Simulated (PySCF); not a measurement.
What ωB97X-D and PBE0 cost for C7H4ClFO3

C7H4ClFO3 (SMILES C=COc1oc(F)cc(=O)c1Cl) has 16 atoms, and is taken here as neutral and with spin multiplicity 1. An NMR calculation at the PBE0/pcSseg-1 level (231 basis functions) finished in 36 s in PySCF, on 2 threads of an Intel Xeon Platinum 8259CL (Cascade Lake). Every run below took under five minutes.

Neighbour distances include: C–Cl 1.71 Å, C–F 1.30 Å, C–O 1.21 to 1.37 Å, C–C 1.33 to 1.47 Å. NMR calculations, run with PySCF 2.14.0 (with in-house routines). Settings: density fitting. Each run used 2 threads of an Intel Xeon Platinum 8259CL (Cascade Lake).

Method   Basis                     Mean C shielding (ppm)  Mean H shielding (ppm)  HOMO–LUMO gap (eV)  Wall time  Notes
PBE0     pcSseg-1 (231 functions)  48.0                    25.42                   5.61                36 s       also field gradients
ωB97X-D  pcSseg-2 (495 functions)  42.3                    25.44                   9.04                2.7 min

No cost ratio is given, since the runs differ in settings.

Times are wall-clock times, each measured once on a shared host, where other jobs can slow it. The results hold for the settings shown, and need not be converged.
